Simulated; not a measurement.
# How long does PBE0 take for C10H16CuNO2?

C10H16CuNO2 has 30 atoms, and is taken here as neutral and with spin multiplicity 3, which need not be its ground state. A run at the PBE0-D4/def2-SVP level (293 basis functions) took 38 s, on 4 threads of an Arm Neoverse V2. Every run below took under five minutes.

Neighbour distances include: Cu–O 1.95 Å, Cu–C 1.79 Å, C–O 1.27 Å, C–N 1.18 to 1.43 Å. Single points, computed with an electronic-structure code. Settings: def2-SVP (293 functions); unrestricted; no search from other starts. Hardware for each run: 4 threads of an Arm Neoverse V2.
- PBE-D4 (started from an earlier run): 43 s; energy −2234.73428 hartree
- r²SCAN-D4 (started from an earlier run): 77 s; energy −2235.35192 hartree
- PBE0-D4: 38 s; energy −2234.77265 hartree

No ratio to PBE-D4 is drawn for r²SCAN-D4 or PBE0-D4, because of different settings or a start from an earlier run.

The PBE0-D4 run was launched with `dft run in.yaml --threads 4 --pin off --events-out ev --progress --plain --max-ram 6963MiB`.

Each time is the wall time of a single run on a host shared with other jobs, which makes it rough. The times of the program are those of a development build of December 2026. The results hold for the settings shown, and need not be converged.
